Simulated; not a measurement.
# The cost of calculations on Rb2PtH6

The system is a crystal of composition Rb2PtH6. A run at the r²SCAN level (9 atoms, 8×8×8 k mesh) finished in 74 s, on 2 threads of an Arm Neoverse N1.

Cell: 9 atoms, space group Fm-3m, edges of 6.026 Å, angles of 60°, 17.19 Å³ per atom. Single points with forces and stress, computed with an electronic-structure code. Settings: no spin polarisation.
- PBE (plane waves to 420 eV with PAW; 4×4×4 mesh): 1.8 s on 1 thread of an Arm Neoverse V2; gap 4.10 eV, pressure 1.0 GPa, largest force 0.161 eV/Å
- r²SCAN (plane waves to 500 eV with PAW; 8×8×8 mesh; also Bader charges and fields on a grid): 74 s on 2 threads of an Arm Neoverse N1; gap 4.41 eV, pressure −0.1 GPa, largest force 0.014 eV/Å

No ratio is drawn from the two times, since the runs differ in hardware and settings.

Starting cell: 9 atoms, space group Fm-3m, edges of 5.966 Å, angles of 60°, 16.68 Å³ per atom. Relaxation of cell and atoms, run with an electronic-structure code. Settings: plane waves to 500 eV with PAW; a 6×6×6 k mesh; no spin polarisation. r²SCAN+rVV10 took 18 s on 4 threads of an Arm Neoverse V1. Result: relaxed volume 16.53 Å³/atom, gap 4.28 eV.

The r²SCAN run was launched with `dft run input.yaml --threads 2 --pin off --max-ram 4096MiB --backend cpu --events-out ev --progress --plain --runs-dir out`.

Times are wall-clock times, each measured once on a shared host, where other jobs can slow it. The program was a development build of December 2026, and later builds may differ in speed. Gaps are read on the k mesh, which can miss the band edges. Results belong to these settings; their convergence is not shown here.
